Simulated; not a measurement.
# CH6GaO at 3 levels of theory: results, times and hardware

CH6GaO has 9 atoms, and is taken here as neutral and with spin multiplicity 2. A run at the PBE0-D4/def2-TZVPD level (185 basis functions) needed 4.5 s, on 4 threads of an Arm Neoverse V2, building on an earlier run. Every run below took under ten seconds.

Neighbour distances: Ga–O 1.89 Å, C–O 1.37 Å, Ga–H 1.61 to 1.62 Å, C–H 1.11 Å. Single points, computed with an electronic-structure code. Settings: def2-TZVPD (185 functions); unrestricted; no search from other starts; started from an earlier run. Each run used 4 threads of an Arm Neoverse V2.

| Method | Energy (hartree) | Wall time |
| --- | --- | --- |
| PBE-D4 | −2041.31574 | 3.5 s |
| r²SCAN-D4 | −2041.67177 | 7.0 s |
| PBE0-D4 | −2041.35210 | 4.5 s |

No ratio to PBE-D4 is drawn for r²SCAN-D4 or PBE0-D4, because of a start from an earlier run.

The PBE0-D4 run was launched with `dft run in.yaml --threads 4 --pin off --events-out ev --progress --plain --max-ram 3916MiB`.

Each time is the wall time of a single run on a shared host, where other jobs can slow it. The times of the program are those of a development build of December 2026. Results belong to these settings; their convergence is not shown here.
